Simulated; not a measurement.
The cost of calculations on Cu4S3

Cu4S3 has 7 atoms, and is taken here as neutral and with spin multiplicity 1. A run at the CCSD(T)/def2-SVP level (178 basis functions) took 98 s, on 4 threads of an Arm Neoverse V1, building on an earlier run.

Neighbour distances: Cu–Cu 2.41 to 2.54 Å, Cu–S 2.16 to 2.25 Å, S–S 2.43 Å. Single points, run with an electronic-structure code. Settings: no search from other starts. Each run used 4 threads of an Arm Neoverse V1.

Method        Basis                      Energy (hartree)  Correlation energy (hartree)  HOMO–LUMO gap (eV)  Dipole (D)  Wall time  Notes
PBE-D4        def2-TZVP (291 functions)  −7755.50620       –                             0.56                3.85        13 s       started from an earlier run; also forces
revPBE-D4     def2-TZVP (291 functions)  −7756.37408       –                             0.58                –           10 s       started from an earlier run
r²SCAN-D4     def2-TZVP (291 functions)  −7756.83653       –                             0.76                –           26 s       started from an earlier run
HF            STO-3G (99 functions)      −7660.95360       –                             5.05                –           15 s
B3LYP-D4      def2-TZVP (291 functions)  −7757.18175       –                             1.92                –           24 s       started from an earlier run
CAM-B3LYP-D4  def2-TZVP (291 functions)  −7757.36162       –                             4.45                –           31 s       started from an earlier run
PBE0-D4       def2-TZVP (291 functions)  −7755.54613       –                             2.35                –           34 s       started from an earlier run
MP2           def2-TZVP (291 functions)  −7750.80213       −2.34574                      –                   –           33 s       51 frozen orbitals; started from an earlier run
CCSD(T)       def2-SVP (178 functions)   −7748.81739       −1.67416                      –                   –           98 s       51 frozen orbitals; started from an earlier run

No ratio to PBE-D4/def2-TZVP is drawn for the higher levels, since the runs differ in settings.

The CCSD(T)/def2-SVP run was launched with:
    dft run in.yaml --threads 4 --pin off --events-out ev --progress --plain --max-ram 4787MiB

Each time is the wall time of a single run on a host shared with other jobs, which makes it rough. The program was a development build of December 2026, and later builds may differ in speed. The results hold for the settings shown, and need not be converged.
